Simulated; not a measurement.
# How long does CCSD(T) take for Ca2O3?

Ca2O3 has 5 atoms, and is taken here with a charge of −1 and with spin multiplicity 2. A run at the CCSD(T)/def2-SVPD level (123 basis functions) finished in 79 s, on 4 threads of an Arm Neoverse V1, building on an earlier run.

Neighbour distances: Ca–Ca 4.13 Å, Ca–O 1.99 to 2.17 Å, O–O 1.44 Å. Single points, run with an electronic-structure code. Settings: unrestricted; no search from other starts; started from an earlier run. Hardware for each run: 4 threads of an Arm Neoverse V1.

| Method | Basis | Energy (hartree) | Correlation energy (hartree) | Wall time | Notes |
| --- | --- | --- | --- | --- | --- |
| LDA | def2-TZVPD (192 functions) | −1575.76696 | – | 2.3 s |  |
| PBE-D4 | def2-TZVPD (192 functions) | −1580.36320 | – | 4.8 s | also forces |
| r²SCAN-D4 | def2-TZVPD (192 functions) | −1580.83390 | – | 23 s |  |
| CAM-B3LYP-D4 | def2-TZVPD (192 functions) | −1580.99033 | – | 21 s |  |
| PBE0-D4 | def2-TZVPD (192 functions) | −1580.40585 | – | 9.5 s |  |
| B2PLYP | def2-TZVPD (192 functions) | −1580.55940 | – | 11 s | 13 frozen orbitals |
| MP2 | def2-TZVPD (192 functions) | −1579.36363 | −1.17441 | 7.5 s | 13 frozen orbitals |
| CCSD(T) | def2-SVPD (123 functions) | −1578.70304 | −0.93839 | 79 s | 13 frozen orbitals |

No ratio to PBE-D4/def2-TZVPD is drawn for the higher levels, since the runs differ in settings. The highest filled level lies above zero in at least one run, where the extra charge is then held only by the finite basis.

The CCSD(T)/def2-SVPD run was launched with `dft run in.yaml --threads 4 --pin off --events-out ev --progress --plain --max-ram 4787MiB`.

Times are wall-clock times, each measured once on a shared host, where other jobs can slow it. The program was a development build of December 2026, and later builds may differ in speed. Results belong to these settings; their convergence is not shown here.
